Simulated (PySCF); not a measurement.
# What TPSS and ωB97X cost for C3H8Si

C3H8Si (SMILES C[CH+][SiH]C) has 12 atoms, and is taken here with a charge of +1 and with spin multiplicity 2. A run at the ωB97X-D3(BJ)/def2-TZVP level (178 basis functions) needed 15 s in PySCF, on 1 thread of an Arm Neoverse V1. Every run below took under a minute.

Neighbour distances: Si–C 1.81 to 1.83 Å, C–C 1.47 Å, Si–H 1.48 Å, C–H 1.10 to 1.11 Å. Single points, run with PySCF 2.14.0 (with in-house routines). Settings: unrestricted; density fitting. Each one ran with 1 thread of an Arm Neoverse V1.

| Method | Basis | Energy (hartree) | Wall time |
| --- | --- | --- | --- |
| TPSS | 6-31+G* (92 functions) | −408.33254 | 12 s |
| ωB97X-D3(BJ) | def2-TZVP (178 functions) | −408.44660 | 15 s |

No cost ratio is given, since the runs differ in settings.

Each time is the wall time of a single run on a shared host, where other jobs can slow it. The results hold for the settings shown, and need not be converged.
